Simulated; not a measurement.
How long does CCSD(T) take for C5H5ClO2?

C5H5ClO2 (SMILES COc1coc(Cl)c1) has 13 atoms, and is taken here as neutral and with spin multiplicity 1. A run at the CCSD(T)/def2-SVP level (141 basis functions) took 73 s, on 2 threads of an Arm Neoverse V1. Every run below took under five minutes.

Neighbour distances: C–Cl 1.70 Å, C–O 1.34 to 1.40 Å, C–C 1.36 to 1.43 Å, C–H 1.08 to 1.11 Å. Single points, run with an electronic-structure code. Each one ran with 2 threads of an Arm Neoverse V1.

Method   Basis                       Energy (hartree)  Correlation energy (hartree)  Wall time  Notes
MP2      def2-TZVPP (329 functions)  −803.01410        −1.45168                      22 s       12 frozen orbitals
CCSD(T)  def2-SVP (141 functions)    −802.25159        −1.24418                      73 s       12 frozen orbitals

No cost ratio is given, since the runs differ in settings.

Another geometry was used too. Neighbour distances: C–Cl 1.70 Å, C–O 1.34 to 1.41 Å, C–C 1.36 to 1.43 Å, C–H 1.07 to 1.09 Å. Single point, computed with an electronic-structure code. Settings: def2-SVP (141 functions); no search from other starts. r²SCAN-D4 took 4.2 s on 2 threads of an Arm Neoverse V1. Result: energy −803.52253 hartree, HOMO–LUMO gap 4.59 eV.

The CCSD(T)/def2-SVP run was launched with:
    dft run input.yaml --threads 2 --pin off --max-ram 5220MiB --events-out events.jsonl --progress --plain --runs-dir runs

Each time is the wall time of a single run on a host shared with other jobs, which makes it rough. The program was a development build of December 2026, and later builds may differ in speed. Unless noted, its times include a search for a lower state from other starts. The results hold for the settings shown, and need not be converged.
